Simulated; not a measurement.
# How long does CCSD(T) take for C5H3FN2Se?

C5H3FN2Se (SMILES N#Cc1[se]ncc1CF) has 12 atoms, and is taken here as neutral and with spin multiplicity 1. A run at the CCSD(T)/def2-SVP level (159 basis functions) took 76 s, on 4 threads of an Arm Neoverse V1.

Neighbour distances include: N–Se 1.82 Å, C–Se 1.89 Å, C–F 1.38 Å, C–N 1.18 to 1.32 Å. Single points, computed with an electronic-structure code. Hardware for each run: 4 threads of an Arm Neoverse V1.

| Method | Basis | Energy (hartree) | Correlation energy (hartree) | Wall time | Notes |
| --- | --- | --- | --- | --- | --- |
| MP2 | def2-TZVPP (338 functions) | −2801.05482 | −1.69665 | 16 s | 17 frozen orbitals |
| CCSD(T) | def2-SVP (159 functions) | −2800.05682 | −1.46706 | 76 s | 17 frozen orbitals |

No cost ratio is given, since the runs differ in settings.

Another geometry was used too. Neighbour distances include: N–Se 1.76 Å, C–Se 1.87 Å, C–F 1.37 Å, C–N 1.15 to 1.30 Å. Single point, computed with an electronic-structure code. Settings: def2-SVP (159 functions); no search from other starts. r²SCAN-D4 took 2.5 s on 4 threads of an Arm Neoverse V1. Result: energy −2802.37574 hartree.

The CCSD(T)/def2-SVP run was launched with `dft run input.yaml --threads 4 --pin off --max-ram 7830MiB --events-out events.jsonl --progress --plain --runs-dir runs`.

Each time is the wall time of a single run on a host shared with other jobs, which makes it rough. The program was a development build of December 2026, and later builds may differ in speed. Unless noted, its times include a search for a lower state from other starts. The results hold for the settings shown, and need not be converged.
